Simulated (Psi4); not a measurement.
# What M06-L and B3LYP cost for AlHOF2

AlHOF2 has 5 atoms, and is taken here with a charge of −1 and with spin multiplicity 2. A run at the B3LYP/6-311+G** level (102 basis functions) took 19 s in Psi4, on 1 thread of an AMD EPYC 9R45 (Zen 5). Every run below took under a minute.

Neighbour distances: Al–F 1.63 to 1.64 Å, Al–O 1.67 Å, O–H 0.96 Å. Single points, run with Psi4 1.11. Settings: 6-311+G** (102 functions); unrestricted. Hardware for each run: 1 thread of an AMD EPYC 9R45 (Zen 5).

| Method | Energy (hartree) | Wall time | Notes |
| --- | --- | --- | --- |
| M06-L | −518.16945 | 42 s |  |
| B3LYP | −518.26675 | 19 s | also forces |
| BHLYP | −518.12933 | 18 s | also forces |
| PBE0 | −517.84968 | 19 s | also forces |

No ratio to M06-L is drawn for B3LYP, BHLYP or PBE0, since the runs differ in settings. The highest filled level lies above zero in at least one run, where the extra charge is then held only by the finite basis.

The B3LYP run was launched with `psi4 --qcschema job.json -n 1 --memory 1600MB`.

Times are wall-clock times, each measured once on a shared host, where other jobs can slow it. The results hold for the settings shown, and need not be converged.
